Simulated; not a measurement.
# How long does r²SCAN take for BeZn2O3?

The system is a crystal of composition BeZn2O3. A run at the r²SCAN level (6 atoms, 12×12×12 k mesh) took 1.9 min, on 1 thread of an Intel Xeon at 2.5 GHz (Skylake/Cascade Lake), building on an earlier run. Every run below took under five minutes.

Cell: 6 atoms, space group I-4m2, edges of 7.104 Å, angles of 155.4°, 155.4° and 35°, 10.30 Å³ per atom. Single points, run with an electronic-structure code. Settings: a 12×12×12 k mesh; no spin polarisation; started from an earlier run. Each one ran with 1 thread of an Intel Xeon at 2.5 GHz (Skylake/Cascade Lake).
- PBE (plane waves to 420 eV with PAW; also analysis of states): 48 s; gap 1.56 eV
- r²SCAN (plane waves to 500 eV with PAW; also bands on a path): 1.9 min; gap 2.03 eV

No cost ratio is given, since the runs differ in settings.

The r²SCAN run was launched with `dft run input.yaml --threads 1 --pin off --max-ram 2560MiB --backend cpu --events-out ev --progress --plain --runs-dir out`.

Each time is the wall time of a single run on a host shared with other jobs, which makes it rough. The times of the program are those of a development build of December 2026. Gaps are read on the k mesh, which can miss the band edges. Results belong to these settings; their convergence is not shown here.
